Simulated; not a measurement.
How long does CCSD(T) take for MgSi2?

MgSi2 has 3 atoms, and is taken here with a charge of −1 and with spin multiplicity 2. A run at the CCSD(T)/def2-TZVPD level (121 basis functions) finished in 12 s, on 2 threads of an Arm Neoverse V2, building on an earlier run. Every run below took under a minute.

Neighbour distances: Si–Si 2.19 Å, Mg–Si 2.50 Å. Single points, run with an electronic-structure code. Settings: def2-TZVPD (121 functions); unrestricted. Each run used 2 threads of an Arm Neoverse V2.

Method     Energy (hartree)  Correlation energy (hartree)  Wall time  Notes
PBE-D4     −778.65166        –                             1.9 s      no search from other starts; started from an earlier run
r²SCAN-D4  −778.97781        –                             5.5 s      no search from other starts; started from an earlier run
PBE0-D4    −778.71287        –                             4.5 s
CCSD(T)    −777.89861        −0.45973                      12 s       11 frozen orbitals; no search from other starts; started from an earlier run

No ratio to PBE-D4 is drawn for r²SCAN-D4, PBE0-D4 or CCSD(T), because of different settings or a start from an earlier run. The highest filled level lies above zero in at least one run, where the extra charge is then held only by the finite basis. ⟨S²⟩ of the unrestricted determinant reaches 1.38, against 0.75 for a pure spin state. The T1 diagnostic reaches 0.071, so coupled cluster is less dependable here than usual.

The CCSD(T) run was launched with:
    dft run in.yaml --threads 2 --pin off --events-out ev --progress --plain --max-ram 4352MiB

Each time is the wall time of a single run on a host shared with other jobs, which makes it rough. The program was a development build of December 2026, and later builds may differ in speed. Unless noted, its times include a search for a lower state from other starts. Results belong to these settings; their convergence is not shown here.
